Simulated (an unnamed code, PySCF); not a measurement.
# AlH2O2Cl at 12 levels of theory: results, times and hardware

AlH2O2Cl has 6 atoms, and is taken here as neutral and with spin multiplicity 1. A run at the CCSD(T)/def2-QZVPP level (302 basis functions) needed 14 s in the unnamed code, on one NVIDIA H100 GPU and 2 threads of an AMD EPYC 7R13 (Zen 3).

Neighbour distances: Al–Cl 2.09 Å, Al–O 1.69 Å, O–H 0.96 Å. Single points, run with the unnamed code.

| Method | Basis | Energy (hartree) | Dipole (D) | Wall time | Hardware | Notes |
| --- | --- | --- | --- | --- | --- | --- |
| LDA | def2-TZVPP | −850.94944 | 1.82 | 1.0 s | 2 threads, AMD EPYC 7R13 (Zen 3) | also forces |
| PBE-D4 | def2-TZVPP | −854.08478 | 1.78 | 1.5 s | 2 threads, AMD EPYC 7R13 (Zen 3) | also forces |
| B97M-V | def2-TZVPP | −854.34215 | 1.81 | 5.2 s | 2 threads, AMD EPYC 7R13 (Zen 3) | also forces |
| r²SCAN-D4 | def2-TZVPP | −854.44172 | 1.84 | 2.7 s | 2 threads, AMD EPYC 7R13 (Zen 3) | also forces |
| B3LYP-D4 | def2-TZVPP | −854.61312 | 1.81 | 2.6 s | 2 threads, AMD EPYC 7R13 (Zen 3) | also forces |
| PBE0-D4 | def2-TZVPP | −854.14305 | 1.82 | 2.4 s | 2 threads, AMD EPYC 7R13 (Zen 3) | also forces |
| ωB97M-V | def2-TZVPP | −854.49027 | 1.83 | 6.4 s | 2 threads, AMD EPYC 7R13 (Zen 3) | also forces |
| PBE-QIDH | def2-TZVPP | −853.95448 | – | 3.1 s | 2 threads, AMD EPYC 7R13 (Zen 3) |  |
| MP2 | def2-TZVPP | −853.34646 | – | 1.8 s | 2 threads, AMD EPYC 7R13 (Zen 3) |  |
| CCSD(T) | def2-TZVPP | −853.39472 | – | 9.1 s | 1 × NVIDIA H100 + 2 threads, AMD EPYC 7R13 (Zen 3) |  |
| CCSD(T) | def2-QZVPP (302 functions) | −853.48714 | – | 14 s | 1 × NVIDIA H100 + 2 threads, AMD EPYC 7R13 (Zen 3) |  |

At the same numerical settings on the same kind of machine, r²SCAN-D4/def2-TZVPP took about 1.8 times as long as PBE-D4/def2-TZVPP, and ωB97M-V/def2-TZVPP about 4.3 times. No ratio to PBE-D4/def2-TZVPP is drawn for some of the others, since the runs differ in hardware or settings.

Another geometry was used too. Neighbour distances: Al–Cl 2.08 Å, Al–O 1.68 Å, O–H 0.96 Å. The geometry need not be a minimum. Single points, run with the unnamed code. Settings: def2-TZVPP. Hardware for each run: 8 threads of an Intel Xeon Platinum 8488C (Sapphire Rapids).

| Method | Energy (hartree) | Correlation energy (hartree) | Wall time | Notes |
| --- | --- | --- | --- | --- |
| PBE-D4 | −854.08459 | – | 0.45 s |  |
| RPA@PBE | −853.71083 | −1.15373 | 0.95 s | 12 frozen orbitals |

No cost ratio is given, because of a very short run.

Neighbour distances: Al–Cl 2.09 Å, Al–O 1.69 Å, O–H 0.96 Å. Single points, run with PySCF 2.14.0. Settings: def2-TZVPP (174 functions); density fitting. Each run used 2 threads of an Intel Xeon at 2.5 GHz (Skylake/Cascade Lake).

| Method | Energy (hartree) | Correlation energy (hartree) | HOMO–LUMO gap (eV) | Dipole (D) | Notes |
| --- | --- | --- | --- | --- | --- |
| PBE-D4 | −854.08487 | – | 6.04 | 1.79 |  |
| r²SCAN-D4 | −854.44186 | – | 6.94 | 1.85 |  |
| B3LYP-D4 | −854.61317 | – | 7.86 | 1.82 |  |
| B2PLYP | −854.23307 | – | – | – | 12 frozen orbitals |
| CCSD(T) | −853.39548 | −0.79290 | – | – | 12 frozen orbitals |

The CCSD(T)/def2-TZVPP (PySCF) run was launched with `python input.py`.

Times are wall-clock times, each measured once on a shared host, where other jobs can slow it. Other jobs may have used the GPU too. The unnamed code was a development build of December 2026, and later builds may differ in speed. Unless noted, its times include a search for a lower state from other starts. Results belong to these settings; their convergence is not shown here.
